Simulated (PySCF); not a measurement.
# How long does ωB97X take for CeN2H4?

CeN2H4 has 7 atoms, and is taken here with a charge of +2 and with spin multiplicity 1. A run at the ωB97X level (78 basis functions) needed 4.7 s in PySCF, on 2 threads of an Arm Neoverse V2, building on an earlier run.

Neighbour distances: Ce–N 2.04 Å, Ce–H 2.76 to 2.81 Å, N–H 1.04 Å. Single points with forces, computed with PySCF 2.14.0. Settings: Ce lcecp-2-SVP with ECP46, N def2-SVP, H def2-SVP (78 functions); density fitting; started from an earlier run. Hardware for each run: 2 threads of an Arm Neoverse V2.

| Method | Energy (hartree) | HOMO–LUMO gap (eV) | Wall time |
| --- | --- | --- | --- |
| HF | −148.60859 | 11.66 | 1.6 s |
| ωB97X | −149.71783 | 10.21 | 4.7 s |

No ratio is drawn from the two times, because of a start from an earlier run.

The ωB97X run was launched with `OMP_NUM_THREADS=2 python run.py`.

Times are wall-clock times, each measured once on a host shared with other jobs, which makes it rough. Results belong to these settings; their convergence is not shown here.
